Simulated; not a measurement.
# C3H7BO3Si: results and run times by method

C3H7BO3Si (SMILES BC1([SiH3])COC(=O)O1) has 15 atoms, and is taken here as neutral and with spin multiplicity 1. A run at the CCSD(T)/def2-SVP level (151 basis functions) needed 2.0 min, on 2 threads of an Intel Xeon at 2.5 GHz (Skylake/Cascade Lake). Every run below took under five minutes.

Neighbour distances include: Si–C 1.99 Å, C–O 1.19 to 1.44 Å, C–C 1.53 Å, B–C 1.52 Å. Single points, run with an electronic-structure code. Hardware for each run: 2 threads of an Intel Xeon at 2.5 GHz (Skylake/Cascade Lake).
- MP2 (def2-TZVPP, 357 functions; 12 frozen orbitals): 47 s; energy −657.41508 hartree, correlation energy −1.39686 hartree
- CCSD(T) (def2-SVP, 151 functions; 12 frozen orbitals): 2.0 min; energy −656.69995 hartree, correlation energy −1.21656 hartree

No cost ratio is given, since the runs differ in settings.

Another geometry was used too. Neighbour distances include: Si–C 1.96 Å, C–O 1.19 to 1.44 Å, C–C 1.53 Å, B–C 1.53 Å. Single point, computed with an electronic-structure code. Settings: def2-SVP (151 functions); no search from other starts. r²SCAN-D4 took 6.9 s on 2 threads of an Intel Xeon at 2.5 GHz (Skylake/Cascade Lake). Result: energy −657.92598 hartree, HOMO–LUMO gap 4.20 eV.

The CCSD(T)/def2-SVP run was launched with `dft run input.yaml --threads 2 --pin off --max-ram 5220MiB --events-out events.jsonl --progress --plain --runs-dir runs`.

Each time is the wall time of a single run on a host shared with other jobs, which makes it rough. The times of the program are those of a development build of December 2026. Unless noted, its times include a search for a lower state from other starts. The results hold for the settings shown, and need not be converged.
